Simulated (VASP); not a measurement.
Timings for Ti4B: PBEsol and r²SCAN

The system is a slab of composition Ti4B. A run at the r²SCAN level (5 atoms, 11×11×1 k mesh) took 21 min in VASP, with 1 MPI rank on an Intel Xeon 6975P-C (Granite Rapids).

Cell: 5 atoms, edges of 2.816, 2.816 and 25.898 Å, angles of 90°, 90° and 109.5°. Single point with forces, stress and fields on a grid, computed with VASP 6.6.1. Settings: plane waves to 520 eV with PAW (B, Ti_sv); an 11×11×1 k mesh; no spin polarisation. r²SCAN took 21 min with 1 MPI rank on an Intel Xeon 6975P-C (Granite Rapids). Result: no gap, largest force 0.328 eV/Å.

The time of r²SCAN includes a first step with PBE, which took 4.7 min.

Another structure of this composition: 5 atoms, edges of 2.868, 2.868 and 26.025 Å, angles of 90°, 90° and 120°. Single point with forces, stress and fields on a grid, computed with VASP 6.6.1. Settings: plane waves to 520 eV with PAW (B, Ti_sv); a 12×12×1 k mesh; no spin polarisation. PBEsol took 8.5 min with 1 MPI rank on an AMD EPYC 9R45 (Zen 5). Result: no gap, largest force 0.455 eV/Å.

Each step of the r²SCAN run was launched with:
    mpirun -np 1 vasp_std > vasp.out

Times are wall-clock times, each measured once on a shared host, where other jobs can slow it. The results hold for the settings shown, and need not be converged.
